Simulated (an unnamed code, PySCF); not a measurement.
# The cost of calculations on C4H8O2S

C4H8O2S (SMILES O=S1(=O)CCCC1) has 15 atoms, and is taken here as neutral and with spin multiplicity 1. A TDDFT calculation at the PBE0/def2-SVPD level (217 basis functions) finished in 36 s in PySCF, on 1 thread of an Intel Xeon Platinum 8488C (Sapphire Rapids).

Neighbour distances: S–O 1.44 Å, C–S 1.83 Å, C–C 1.51 to 1.53 Å, C–H 1.08 to 1.09 Å. TDDFT calculation with polarisability and fields on a grid, computed with PySCF 2.14.0 (with in-house routines). Settings: def2-SVPD (217 functions); density fitting. PBE0 (6 singlets and 2 triplets) took 36 s on 1 thread of an Intel Xeon Platinum 8488C (Sapphire Rapids). Result: lowest singlet excitation 7.32 eV, HOMO–LUMO gap 8.39 eV.

Another geometry was used too. Neighbour distances: S–O 1.44 to 1.45 Å, C–S 1.79 Å, C–C 1.53 Å, C–H 1.09 to 1.10 Å. Single point, computed with the unnamed code. Settings: def2-svpd, CCSD(T). Result: energy −704.18767 hartree.

The CCSD(T)/def2-svpd run was launched with `dft run input.yaml --threads 2 --backend cpu --events-out ev --progress --plain --runs-dir out`.

Times are wall-clock times, each measured once, in some cases on a host shared with other jobs. Results belong to these settings; their convergence is not shown here.
